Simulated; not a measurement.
# C2H2F: results and run times by method

C2H2F has 5 atoms, and is taken here with a charge of +1 and with spin multiplicity 1. A run at the r²SCAN-D4/def2-SVP level (52 basis functions) finished in 1.9 s, on 2 threads of an Intel Xeon at 2.5 GHz (Skylake/Cascade Lake). Every run below took under ten seconds.

Neighbour distances: C–F 1.24 to 1.32 Å, C–H 1.09 Å. Single points, computed with an electronic-structure code. Each run used 2 threads of an Intel Xeon at 2.5 GHz (Skylake/Cascade Lake).
- r²SCAN-D4 (def2-SVP, 52 functions; no search from other starts): 1.9 s; energy −176.28367 hartree
- HF (STO-3G, 17 functions): 0.31 s; energy −173.32448 hartree

No cost ratio is given, since the runs differ in settings.

The r²SCAN-D4/def2-SVP run was launched with `dft run input.yaml --threads 2 --pin off --max-ram 4350MiB --events-out events.jsonl --progress --plain --runs-dir runs`.

Times are wall-clock times, each measured once on a shared host, where other jobs can slow it. The program was a development build of December 2026, and later builds may differ in speed. Unless noted, its times include a search for a lower state from other starts. The results hold for the settings shown, and need not be converged.
